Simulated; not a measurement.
# How long does HSE06 take for LiGaSe2?

The system is a crystal of composition LiGaSe2. A run at the HSE06 level (4 atoms, 4×4×4 k mesh) finished in 56 s, on 4 threads of an Arm Neoverse N1.

Cell: 4 atoms, space group R3m, edges of 7.111 Å, angles of 32.7°, 23.27 Å³ per atom. Single points with forces and stress, run with an electronic-structure code. Settings: plane waves to 420 eV with PAW; no spin polarisation. Hardware for each run: 4 threads of an Arm Neoverse N1.
- PBE (6×6×6 mesh; also fields on a grid): 5.6 s; gap 0.05 eV, pressure 1.7 GPa, largest force 0.327 eV/Å
- HSE06 (4×4×4 mesh): 56 s; gap 0.96 eV, pressure 0.3 GPa, largest force 0.071 eV/Å

No ratio is drawn from the two times, since the runs differ in settings.

The HSE06 run was launched with `dft run input.yaml --threads 4 --pin off --max-ram 3686MiB --backend cpu --events-out ev --progress --plain --runs-dir out`.

Each time is the wall time of a single run on a host shared with other jobs, which makes it rough. The program was a development build of December 2026, and later builds may differ in speed. Gaps are read on the k mesh, which can miss the band edges. The results hold for the settings shown, and need not be converged.
